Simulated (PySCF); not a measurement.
What PBE and LC-ωPBE cost for C5H3F3

C5H3F3 (SMILES FC(F)(F)C=C1C=C1) has 11 atoms, and is taken here as neutral and with spin multiplicity 1. An NMR calculation at the LC-ωPBE/pcSseg-1 level (151 basis functions) needed 23 s in PySCF, on 1 thread of an Arm Neoverse V1. Every run below took under a minute.

Neighbour distances: C–F 1.34 Å, C–C 1.32 to 1.48 Å, C–H 1.09 Å. NMR calculations, run with PySCF 2.14.0 (with in-house routines). Settings: pcSseg-1 (151 functions); density fitting. Each run used 1 thread of an Arm Neoverse V1.

Method    Mean C shielding (ppm)  Mean H shielding (ppm)  HOMO–LUMO gap (eV)  Wall time
KT2       67.0                    24.30                   3.55                19 s
PBE       56.7                    24.25                   3.49                18 s
LC-ωPBE   61.7                    24.27                   10.75               23 s
WP04      48.9                    24.78                   4.69                12 s
mPW1PW91  60.6                    24.30                   5.70                12 s

At the same numerical settings on the same kind of machine, mPW1PW91 took about 0.64 times as long as PBE. A ratio under one can come from fewer iterations or a quieter host.

Times are wall-clock times, each measured once on a host shared with other jobs, which makes it rough. Results belong to these settings; their convergence is not shown here.
